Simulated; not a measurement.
# C3H9NSi2 at 3 levels of theory: results, times and hardware

C3H9NSi2 (SMILES C#C[SiH2]N(C)[SiH3]) has 15 atoms, and is taken here as neutral and with spin multiplicity 1. A run at the CCSD(T)/def2-SVP level (137 basis functions) finished in 73 s, on 2 threads of an AMD EPYC (Zen 3).

Neighbour distances include: Si–N 1.74 to 1.75 Å, Si–C 1.84 Å, C–N 1.47 Å, C–C 1.22 Å. Single points, run with an electronic-structure code. Each one ran with 2 threads of an AMD EPYC (Zen 3).

| Method | Basis | Energy (hartree) | Correlation energy (hartree) | Wall time | Notes |
| --- | --- | --- | --- | --- | --- |
| MP2 | def2-TZVPP (334 functions) | −752.16954 | −0.93613 | 41 s | 14 frozen orbitals |
| CCSD(T) | def2-SVP (137 functions) | −751.68540 | −0.85728 | 73 s | 14 frozen orbitals |

No ratio is drawn from the two times, since the runs differ in settings.

Another geometry was used too. Neighbour distances include: Si–N 1.73 to 1.74 Å, Si–C 1.85 Å, C–N 1.45 Å, C–C 1.20 Å. Single point, computed with an electronic-structure code. Settings: def2-SVP (137 functions); no search from other starts. r²SCAN-D4 took 8.7 s on 2 threads of an AMD EPYC (Zen 3). Result: energy −752.95859 hartree, HOMO–LUMO gap 5.02 eV.

The CCSD(T)/def2-SVP run was launched with `dft run input.yaml --threads 2 --pin off --max-ram 5220MiB --events-out events.jsonl --progress --plain --runs-dir runs`.

Times are wall-clock times, each measured once on a shared host, where other jobs can slow it. The program was a development build of December 2026, and later builds may differ in speed. Unless noted, its times include a search for a lower state from other starts. The results hold for the settings shown, and need not be converged.
